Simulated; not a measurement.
# The cost of calculations on ZnB32P32

The system is a supercell of composition ZnB32P32 with a charge of +2 per cell. A run at the HSE06 level (65 atoms, 1×1×1 shifted k mesh) took 30 s, on one NVIDIA H100 GPU and 2 threads of an AMD EPYC 7R13 (Zen 3). Every run below took under a minute.

Cell: 65 atoms, edges of 9.040 Å, angles of 90°, 11.37 Å³ per atom. Single point with forces, populations, fields on a grid and analysis of states, computed with an electronic-structure code. Settings: plane waves to 420 eV with PAW; a 1×1×1 shifted k mesh; no spin polarisation; symmetry off. HSE06 took 30 s on one NVIDIA H100 GPU and 2 threads of an AMD EPYC 7R13 (Zen 3). Result: largest force 0.092 eV/Å.

At one k point in this cell, the results of HSE06 may be off.

Starting cell: 65 atoms, edges of 9.040 Å, angles of 90°, 11.37 Å³ per atom. Its atoms' positions may differ from those above. Relaxation of the atoms, computed with an electronic-structure code. Further output: populations. Settings: plane waves to 420 eV with PAW; a 1×1×1 shifted k mesh; no spin polarisation; symmetry off. PBEsol took 3.4 s on one NVIDIA GB200 GPU and 8 threads of an Arm Neoverse V2. Result: gap 1.76 eV.

The HSE06 run was launched with `dft run in.yaml --threads 2 --pin off --max-ram 20900MiB --runs-dir r --events-out ev --progress --plain --backend cuda --devices 0, --max-vram 18GiB`.

Times are wall-clock times, each measured once on a host shared with other jobs, which makes it rough. Other jobs may have used the GPU too. The program was a development build of December 2026, and later builds may differ in speed. Gaps lie between the cell's highest filled and lowest empty level on the k mesh. Results belong to these settings; their convergence is not shown here.
